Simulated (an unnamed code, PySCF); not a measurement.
# C2H7NZn at 14 levels of theory: results, times and hardware

C2H7NZn (SMILES C[CH2][Zn][NH2]) has 11 atoms, and is taken here as neutral and with spin multiplicity 1. A run at the CCSD(T)/def2-TZVPP level (255 basis functions) took 3.3 min in the unnamed code, on 4 threads of an Arm Neoverse V1.

Neighbour distances include: Zn–N 1.82 Å, Zn–C 1.94 Å, C–C 1.53 Å, N–H 1.01 Å. Single points, computed with the unnamed code. Each one ran with 4 threads of an Arm Neoverse V1.

| Method | Basis | Energy (hartree) | Correlation energy (hartree) | HOMO–LUMO gap (eV) | Dipole (D) | Wall time | Notes |
| --- | --- | --- | --- | --- | --- | --- | --- |
| LDA | def2-TZVPP (255 functions) | −1910.51878 | – | 4.54 | – | 1.5 s |  |
| revPBE-D4 | def2-TZVPP (255 functions) | −1914.48942 | – | 4.48 | – | 2.4 s |  |
| B97M-V | def2-TZVPP (255 functions) | −1914.26356 | – | 4.79 | – | 11 s |  |
| r²SCAN-D4 | def2-TZVPP (255 functions) | −1914.53504 | – | 5.15 | 0.70 | 6.0 s | also forces |
| BHLYP-D4 | def2-TZVPP (255 functions) | −1914.50505 | – | 8.37 | – | 3.7 s |  |
| HSE06-D4 | def2-TZVPP (255 functions) | −1914.21029 | – | 5.79 | – | 3.9 s |  |
| PBE0-D4 | def2-TZVPP (255 functions) | −1914.22048 | – | 6.56 | – | 3.6 s |  |
| B2PLYP | def2-TZVPP (255 functions) | −1914.22813 | – | – | – | 6.5 s | 12 frozen orbitals |
| MP2 | def2-QZVPP (481 functions) | −1913.32471 | −1.17037 | – | – | 24 s | 12 frozen orbitals |
| RPA@PBE | def2-TZVPP (255 functions) | −1913.64462 | −1.60553 | – | – | 6.0 s | 12 frozen orbitals |
| CCSD(T) | def2-TZVPP (255 functions) | −1913.22252 | −1.11681 | – | – | 3.3 min | 12 frozen orbitals |

On like hardware and at like settings, B2PLYP/def2-TZVPP took about 4.3 times as long as LDA/def2-TZVPP, RPA@PBE/def2-TZVPP about 4.0 times and CCSD(T)/def2-TZVPP about 130 times. No ratio to LDA/def2-TZVPP is drawn for r²SCAN-D4/def2-TZVPP or MP2/def2-QZVPP, since the runs differ in settings.

Neighbour distances include: Zn–N 1.82 Å, Zn–C 1.94 Å, C–C 1.53 Å, N–H 1.01 Å. Single points, run with PySCF 2.14.0. Settings: density fitting. Each one ran with 2 threads of an Intel Xeon Platinum 8259CL (Cascade Lake).

| Method | Basis | Energy (hartree) | Correlation energy (hartree) | HOMO–LUMO gap (eV) | Dipole (D) | Notes |
| --- | --- | --- | --- | --- | --- | --- |
| PBE-D4 | def2-TZVPP (255 functions) | −1914.18683 | – | 4.51 | 0.76 |  |
| r²SCAN-D4 | def2-TZVPP (255 functions) | −1914.53507 | – | 5.18 | 0.80 |  |
| B3LYP-D4 | def2-TZVPP (255 functions) | −1914.70007 | – | 6.05 | 0.85 |  |
| PBE-QIDH | def2-TZVPP (255 functions) | −1914.06930 | – | – | – | 8 frozen orbitals |
| MP2 | def2-TZVPP (255 functions) | −1913.53237 | −1.42679 | – | – | 8 frozen orbitals |
| CCSD(T) | def2-SVP (108 functions) | −1912.58872 | −0.88509 | – | – | 8 frozen orbitals |

Neighbour distances at the start include: Zn–N 1.84 Å, Zn–C 1.95 Å, C–C 1.53 Å, N–H 1.03 Å. Geometry optimisations, computed with the unnamed code.

| Method | Basis | Energy (hartree) | Dipole (D) | Wall time | Hardware |
| --- | --- | --- | --- | --- | --- |
| r²SCAN-D4 | def2-SVP (108 functions) | −1914.11352 | 0.91 | 1.7 min | 1 thread, Arm Neoverse V2 |
| PBE0-D4 | def2-TZVP (183 functions) | −1914.21645 | 0.75 | 53 s | 4 threads, Arm Neoverse V1 |

No ratio is drawn from the two times, since the runs differ in hardware and settings.

The CCSD(T)/def2-TZVPP run was launched with `dft run in.yaml --threads 4 --pin off --events-out ev --progress --plain --max-ram 10444MiB`.

Times are wall-clock times, each measured once on a shared host, where other jobs can slow it. The unnamed code was a development build of December 2026, and later builds may differ in speed. Unless noted, its times include a search for a lower state from other starts. Results belong to these settings; their convergence is not shown here.
